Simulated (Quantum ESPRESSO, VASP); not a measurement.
# How long does HSE06 take for PdTl?

The system is a crystal of composition PdTl. A run at the HSE06 level (2 atoms, 4×4×4 k mesh) finished in 6.6 min in VASP, with 1 MPI rank on an AMD EPYC 9R45 (Zen 5).

Cell: 2 atoms, space group F-43m, edges of 4.120 Å, angles of 60°, 24.73 Å³ per atom. Single points, run with VASP 6.6.1. Settings: plane waves to 520 eV with PAW (Pd, Tl_d). Hardware for each run: 1 MPI rank on an AMD EPYC 9R45 (Zen 5).

| Method | k mesh | Gap (eV) | Pressure (GPa) | Wall time | Notes |
| --- | --- | --- | --- | --- | --- |
| r²SCAN+SOC | 7×7×7 | – | 13.0 | 5.9 min | noncollinear spin; also populations |
| HSE06 | 4×4×4 | none | 14.1 | 6.6 min | no spin polarisation; also fields on a grid |

No cost ratio is given, since the runs differ in settings. The times of r²SCAN+SOC and HSE06 include a first step with PBE, which took 38 s and 4.0 s.

The cell is the same as above. Single point with stress, computed with Quantum ESPRESSO 7.5. Settings: plane waves to 816 eV with SSSP 1.3 efficiency PBE; an 8×8×8 k mesh; no spin polarisation. Result: no gap, pressure 15.4 GPa.

Each step of the HSE06 run was launched with `mpirun -np 1 vasp_std > vasp.out`.

Times are wall-clock times, each measured once on a host shared with other jobs, which makes it rough. The 4×4×4 mesh is coarse, and a denser one would cost more. The results hold for the settings shown, and need not be converged.
